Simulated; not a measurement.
# C3H6BClO: results and run times by method

C3H6BClO has 12 atoms, and is taken here as neutral and with spin multiplicity 1. A run at the CCSD(T)/def2-TZVPP level (281 basis functions) took 5.2 min, on 4 threads of an Arm Neoverse V2. Every run below took under ten minutes.

Neighbour distances include: C–Cl 1.86 Å, B–Cl 2.09 Å, C–O 1.20 Å, C–C 1.50 Å. Single points, computed with an electronic-structure code. Each run used 4 threads of an Arm Neoverse V2.

| Method | Basis | Energy (hartree) | Correlation energy (hartree) | HOMO–LUMO gap (eV) | Dipole (D) | Wall time | Notes |
| --- | --- | --- | --- | --- | --- | --- | --- |
| BLYP-D4 | def2-TZVPP (281 functions) | −678.20900 | – | 3.61 | – | 2.7 s |  |
| revPBE-D4 | def2-TZVPP (281 functions) | −678.15806 | – | 3.58 | – | 2.7 s |  |
| B97M-V | def2-TZVPP (281 functions) | −678.14732 | – | 4.34 | – | 13 s |  |
| r²SCAN-D4 | def2-TZVPP (281 functions) | −678.12055 | – | 4.06 | 1.52 | 7.0 s | also forces |
| HSE06-D4 | def2-TZVPP (281 functions) | −677.84986 | – | 5.45 | – | 4.4 s |  |
| PBE0-D4 | def2-TZVPP (281 functions) | −677.87037 | – | 6.25 | – | 3.8 s |  |
| ωB97X-V | def2-TZVPP (281 functions) | −678.14202 | – | 11.06 | – | 10 s |  |
| PBE-QIDH | def2-TZVPP (281 functions) | −677.74527 | – | – | – | 8.5 s | 10 frozen orbitals |
| MP2 | def2-QZVPP (535 functions) | −677.33249 | −1.10205 | – | – | 34 s | 10 frozen orbitals |
| RPA@PBE | def2-TZVPP (281 functions) | −677.81628 | −1.67716 | – | – | 8.0 s | 10 frozen orbitals |
| CCSD(T) | def2-TZVPP (281 functions) | −677.32836 | −1.12034 | – | – | 5.2 min | 10 frozen orbitals |

With matching settings and hardware, PBE-QIDH/def2-TZVPP took about 3.2 times as long as BLYP-D4/def2-TZVPP, RPA@PBE/def2-TZVPP about 3.0 times and CCSD(T)/def2-TZVPP about 120 times. No ratio to BLYP-D4/def2-TZVPP is drawn for r²SCAN-D4/def2-TZVPP or MP2/def2-QZVPP, since the runs differ in settings.

The CCSD(T)/def2-TZVPP run was launched with `dft run in.yaml --threads 4 --pin off --events-out ev --progress --plain --max-ram 10444MiB`.

Each time is the wall time of a single run on a host shared with other jobs, which makes it rough. The times of the program are those of a development build of December 2026. Unless noted, its times include a search for a lower state from other starts. The results hold for the settings shown, and need not be converged.
